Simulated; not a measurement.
C2HFSe: results and run times by method

C2HFSe (SMILES FC=C=[Se]) has 5 atoms, and is taken here as neutral and with spin multiplicity 1. A run at the CCSD(T)/def2-TZVPP level (155 basis functions) took 16 s, on 1 thread of an Intel Xeon 6975P-C (Granite Rapids). Every run below took under a minute.

Neighbour distances: C–Se 1.69 Å, C–F 1.33 Å, C–C 1.32 Å, C–H 1.09 Å. Single points, run with an electronic-structure code. Each run used 1 thread of an Intel Xeon 6975P-C (Granite Rapids).

Method   Basis                       Energy (hartree)  Correlation energy (hartree)  HOMO–LUMO gap (eV)  Dipole (D)  Wall time  Notes
PBE0     def2-TZVPD (180 functions)  −2577.72683       –                             3.28                1.14        4.2 s      also forces
CCSD(T)  def2-TZVPP (155 functions)  −2576.44624       −0.86572                      –                   –           16 s       12 frozen orbitals

No ratio is drawn from the two times, since the runs differ in settings.

Another geometry was used too. Neighbour distances: C–Se 1.69 Å, C–F 1.35 Å, C–C 1.30 Å, C–H 1.08 Å. Single point, run with an electronic-structure code. Settings: def2-SVP (79 functions); no search from other starts. r²SCAN-D4 took 0.82 s on 1 thread of an Intel Xeon 6975P-C (Granite Rapids). Result: energy −2577.60309 hartree.

The CCSD(T)/def2-TZVPP run was launched with:
    dft run input.yaml --threads 1 --pin off --max-ram 2610MiB --events-out events.jsonl --progress --plain --runs-dir runs

Each time is the wall time of a single run on a shared host, where other jobs can slow it. The times of the program are those of a development build of December 2026. Unless noted, its times include a search for a lower state from other starts. The results hold for the settings shown, and need not be converged.
